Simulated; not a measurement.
# What HF and r²SCAN cost for AlGeH2Cl2

AlGeH2Cl2 has 6 atoms, and is taken here as neutral and with spin multiplicity 2. A run at the r²SCAN-D4/def2-SVP level (96 basis functions) needed 1.9 s, on 2 threads of an Intel Xeon Gold 6455B (Sapphire Rapids). Every run below took under ten seconds.

Neighbour distances: Ge–Cl 2.30 Å, Al–Ge 2.69 Å, Al–Cl 2.02 to 2.23 Å, Al–H 1.55 to 1.68 Å. Single points, run with an electronic-structure code. Settings: unrestricted. Each run used 2 threads of an Intel Xeon Gold 6455B (Sapphire Rapids).

| Method | Basis | Energy (hartree) | Wall time | Notes |
| --- | --- | --- | --- | --- |
| r²SCAN-D4 | def2-SVP (96 functions) | −3240.39718 | 1.9 s | no search from other starts |
| HF | STO-3G (47 functions) | −3201.17357 | 0.32 s |  |

No ratio is drawn from the two times, since the runs differ in settings.

The r²SCAN-D4/def2-SVP run was launched with `dft run input.yaml --threads 2 --pin off --max-ram 4350MiB --events-out events.jsonl --progress --plain --runs-dir runs`.

Times are wall-clock times, each measured once on a host shared with other jobs, which makes it rough. The program was a development build of December 2026, and later builds may differ in speed. Unless noted, its times include a search for a lower state from other starts. The results hold for the settings shown, and need not be converged.
